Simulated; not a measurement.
# What PBE and CCSD(T) cost for CH3Si2

CH3Si2 has 6 atoms, and is taken here with a charge of +1 and with spin multiplicity 1. A run at the CCSD(T)/def2-TZVPP level (157 basis functions) took 41 s, on 2 threads of an Arm Neoverse V2.

Neighbour distances: Si–Si 2.27 Å, Si–C 1.83 Å, C–H 1.09 to 1.10 Å. Single points, run with an electronic-structure code. Settings: def2-TZVPP (157 functions). Each one ran with 2 threads of an Arm Neoverse V2.
- PBE-D4: 5.5 s; energy −618.17379 hartree
- r²SCAN-D4: 12 s; energy −618.42988 hartree
- B3LYP-D4: 7.5 s; energy −618.56712 hartree
- PBE0-D4: 7.0 s; energy −618.22416 hartree, HOMO–LUMO gap 1.37 eV
- ωB97M-V: 22 s; energy −618.45694 hartree
- CCSD(T) (11 frozen orbitals): 41 s; energy −617.53462 hartree, correlation energy −0.41293 hartree

On like hardware and at like settings, r²SCAN-D4 took about 2.1 times as long as PBE-D4, ωB97M-V about 4.0 times and CCSD(T) about 7.4 times.

The CCSD(T) run was launched with `dft run in.yaml --threads 2 --pin off --events-out ev --progress --plain --max-ram 4352MiB`.

Each time is the wall time of a single run on a shared host, where other jobs can slow it. The program was a development build of December 2026, and later builds may differ in speed. Unless noted, its times include a search for a lower state from other starts. The results hold for the settings shown, and need not be converged.
